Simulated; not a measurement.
# How long does CCSD(T) take for C9H17FN2Ti?

C9H17FN2Ti has 30 atoms, and is taken here as neutral and with spin multiplicity 1. A run at the CCSD(T)/def2-TZVPP level (674 basis functions) took 4.8 min, on one NVIDIA H100 GPU and 11 threads of an AMD EPYC 7R13 (Zen 3). Every run below took under five minutes.

Neighbour distances include: Ti–F 1.81 Å, Ti–N 1.89 to 1.91 Å, Ti–C 2.36 to 2.88 Å, C–N 1.43 to 1.45 Å. Single points, computed with an electronic-structure code. Each run used one NVIDIA H100 GPU and 11 threads of an AMD EPYC 7R13 (Zen 3).

| Method | Basis | Energy (hartree) | Correlation energy (hartree) | HOMO–LUMO gap (eV) | Dipole (D) | Wall time | Notes |
| --- | --- | --- | --- | --- | --- | --- | --- |
| LDA | def2-TZVPP (674 functions) | −1405.54328 | – | 2.64 | – | 2.5 s |  |
| BLYP-D4 | def2-TZVPP (674 functions) | −1412.23037 | – | 2.72 | – | 2.6 s |  |
| B97M-V | def2-TZVPP (674 functions) | −1412.12640 | – | 3.10 | – | 4.4 s |  |
| r²SCAN-D4 | def2-TZVPP (674 functions) | −1412.04476 | – | 3.03 | 2.13 | 3.5 s | also forces |
| BHLYP-D4 | def2-TZVPP (674 functions) | −1412.00924 | – | 7.11 | – | 2.9 s |  |
| HSE06-D4 | def2-TZVPP (674 functions) | −1411.49021 | – | 4.11 | – | 3.2 s |  |
| PBE0-D4 | def2-TZVPP (674 functions) | −1411.53135 | – | 4.88 | – | 3.2 s |  |
| PBE-QIDH | def2-TZVPP (674 functions) | −1411.32205 | – | – | – | 5.0 s | 17 frozen orbitals |
| MP2 | def2-QZVPP (1287 functions) | −1410.64698 | −2.85864 | – | – | 10 s | 17 frozen orbitals |
| RPA@PBE | def2-TZVPP (674 functions) | −1411.78992 | −4.22888 | – | – | 7.5 s | 17 frozen orbitals |
| CCSD(T) | def2-TZVPP (674 functions) | −1410.60776 | −2.85896 | – | – | 4.8 min | 17 frozen orbitals |

No ratio to LDA/def2-TZVPP is drawn for the higher levels, because of different settings or a GPU on a shared host.

The CCSD(T)/def2-TZVPP run was launched with `dft run in.yaml --threads 11 --pin off --events-out ev --progress --plain --max-ram 166912MiB --backend cuda --devices 0, --max-vram 75GiB`.

Each time is the wall time of a single run on a host shared with other jobs, which makes it rough. The program was a development build of December 2026, and later builds may differ in speed. Unless noted, its times include a search for a lower state from other starts. Results belong to these settings; their convergence is not shown here.
